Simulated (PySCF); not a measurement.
What r²SCAN and TPSSh cost for C5H7DyS2

C5H7DyS2 has 15 atoms, and is taken here as neutral and with spin multiplicity 1. A run at the TPSSh level (174 basis functions) needed 24 s in PySCF, on 4 threads of an Intel Xeon Platinum 8259CL (Cascade Lake), building on an earlier run.

Neighbour distances include: Dy–S 2.60 to 2.61 Å, Dy–C 2.63 to 2.65 Å, C–C 1.41 to 1.42 Å, S–H 1.35 to 1.36 Å. Single points with forces, run with PySCF 2.14.0. Settings: Dy lcecp-1-SVP with ECP55, C def2-SVP, H def2-SVP, S def2-SVP (174 functions); density fitting; 9 f electrons in the core, outside the multiplicity; started from an earlier run. Each run used 4 threads of an Intel Xeon Platinum 8259CL (Cascade Lake).

Method  Energy (hartree)  HOMO–LUMO gap (eV)  Dipole (D)  Wall time
r²SCAN  −1027.81003       3.63                1.28        26 s
TPSSh   −1028.01748       4.17                1.53        24 s

No cost ratio is given, because of a start from an earlier run.

The TPSSh run was launched with:
    OMP_NUM_THREADS=4 python run.py

Times are wall-clock times, each measured once on a host shared with other jobs, which makes it rough. Results belong to these settings; their convergence is not shown here.
